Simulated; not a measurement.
# The cost of calculations on SnSe2

SnSe2 has 3 atoms, and is taken here as neutral and with spin multiplicity 1. A run at the PBE0-D4/def2-TZVPD level (170 basis functions) took 6.0 s, on 2 threads of an Arm Neoverse V2, building on an earlier run. Every run below took under ten seconds.

Neighbour distances: Sn–Se 2.43 Å. Single points, run with an electronic-structure code. Settings: def2-TZVPD (170 functions); no search from other starts; core potential; started from an earlier run. Hardware for each run: 2 threads of an Arm Neoverse V2.

| Method | Energy (hartree) | HOMO–LUMO gap (eV) | Wall time |
| --- | --- | --- | --- |
| PBE-D4 | −5016.74834 | 0.62 | 3.1 s |
| r²SCAN-D4 | −5017.51432 | 0.78 | 6.5 s |
| PBE0-D4 | −5016.89291 | 2.13 | 6.0 s |

No ratio to PBE-D4 is drawn for r²SCAN-D4 or PBE0-D4, because of a start from an earlier run.

The PBE0-D4 run was launched with `dft run in.yaml --threads 2 --pin off --events-out ev --progress --plain --max-ram 4352MiB`.

Times are wall-clock times, each measured once on a host shared with other jobs, which makes it rough. The program was a development build of December 2026, and later builds may differ in speed. The results hold for the settings shown, and need not be converged.
